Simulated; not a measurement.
What r²SCAN and CCSD(T) cost for C3H3ClN2O

C3H3ClN2O (SMILES On1ccc(Cl)n1) has 10 atoms, and is taken here as neutral and with spin multiplicity 1. A run at the CCSD(T)/def2-SVP level (117 basis functions) needed 35 s, on 2 threads of an Arm Neoverse N1.

Neighbour distances include: C–Cl 1.73 Å, N–O 1.36 Å, N–N 1.32 Å, C–N 1.34 to 1.35 Å. Single points, run with an electronic-structure code. Each one ran with 2 threads of an Arm Neoverse N1.

Method   Basis                       Energy (hartree)  Correlation energy (hartree)  Wall time  Notes
MP2      def2-TZVPP (270 functions)  −759.93632        −1.30440                      15 s       11 frozen orbitals
CCSD(T)  def2-SVP (117 functions)    −759.23375        −1.10952                      35 s       11 frozen orbitals

No cost ratio is given, since the runs differ in settings.

Another geometry was used too. Neighbour distances include: C–Cl 1.70 Å, N–O 1.36 Å, N–N 1.31 Å, C–N 1.33 Å. Single point, computed with an electronic-structure code. Settings: def2-SVP (117 functions); no search from other starts. r²SCAN-D4 took 4.8 s on 2 threads of an Arm Neoverse N1. Result: energy −760.40895 hartree, HOMO–LUMO gap 5.36 eV.

The CCSD(T)/def2-SVP run was launched with:
    dft run input.yaml --threads 2 --pin off --max-ram 5220MiB --events-out events.jsonl --progress --plain --runs-dir runs

Times are wall-clock times, each measured once on a shared host, where other jobs can slow it. The program was a development build of December 2026, and later builds may differ in speed. Unless noted, its times include a search for a lower state from other starts. Results belong to these settings; their convergence is not shown here.
